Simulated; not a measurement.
How long does CCSDT(Q) take for AlAs?

AlAs has 2 atoms, and is taken here with a charge of −1 and with spin multiplicity 6, which need not be its ground state. A run at the CCSDT(Q)/aug-cc-pVDZ level (63 basis functions) took 90 s, on 1 thread of an AMD EPYC. Every run below took under five minutes.

Neighbour distances: Al–As 2.42 Å. Single points, run with an electronic-structure code.

Method         Basis                        Energy (hartree)  Correlation energy (hartree)  Wall time  Hardware                                            Notes
PBE            aug-cc-pVDZ (63 functions)   −2477.70222       –                             17 s       1 thread, AMD EPYC                                  unrestricted
B97M-V         aug-cc-pVDZ (63 functions)   −2477.69355       –                             65 s       1 thread, AMD EPYC                                  unrestricted
r²SCAN         aug-cc-pVDZ (63 functions)   −2478.13980       –                             24 s       1 thread, AMD EPYC                                  unrestricted; also forces
HF             aug-cc-pVDZ (63 functions)   −2476.03901       –                             12 s       1 thread, AMD EPYC                                  unrestricted
B3LYP          aug-cc-pVDZ (63 functions)   −2478.22522       –                             14 s       1 thread, AMD EPYC                                  unrestricted
PBE0           aug-cc-pVDZ (63 functions)   −2477.79230       –                             15 s       1 thread, AMD EPYC                                  unrestricted; also forces
r²SCAN0        aug-cc-pVDZ (63 functions)   −2478.12696       –                             14 s       1 thread, AMD EPYC                                  unrestricted
B2PLYP         aug-cc-pVDZ (63 functions)   −2477.62739       –                             9.5 s      1 thread, AMD EPYC                                  19 frozen orbitals; unrestricted
RPA@PBE        aug-cc-pVDZ (63 functions)   −2476.24271       −0.22827                      24 s       1 thread, AMD EPYC                                  19 frozen orbitals; unrestricted
MRCISD+Q(5,6)  STO-3G (27 functions)        −2447.83270       –                             2.4 s      1 thread, AMD EPYC                                  restricted open-shell
CCSD(T)        aug-cc-pVDZ (63 functions)   −2476.17224       −0.13323                      51 s       1 thread, AMD EPYC                                  19 frozen orbitals; unrestricted; also forces
CCSD(T)        aug-cc-pVTZ (109 functions)  −2476.27781       −0.16222                      9.5 s      1 × NVIDIA H100 + 2 threads, AMD EPYC 7R13 (Zen 3)  19 frozen orbitals; unrestricted; also forces
CCSDT(Q)       aug-cc-pVDZ (63 functions)   −2476.17393       −0.13492                      90 s       1 thread, AMD EPYC                                  19 frozen orbitals; unrestricted

No ratio to PBE/aug-cc-pVDZ is drawn for the higher levels, because of different hardware or settings or searches for a lower state. The highest filled level lies above zero in at least one run, where the extra charge is then held only by the finite basis. CCSDT(Q)/aug-cc-pVDZ lies 1.69 millihartree below CCSD(T)/aug-cc-pVDZ.

The CCSDT(Q)/aug-cc-pVDZ run was launched with:
    dft run in.yaml --threads 1 --pin off --events-out ev --progress --plain --max-ram 2393MiB

Each time is the wall time of a single run on a shared host, where other jobs can slow it. Other jobs may have used the GPU too. The times of the program are those of a development build of December 2026. Unless noted, its times include a search for a lower state from other starts. The results hold for the settings shown, and need not be converged.
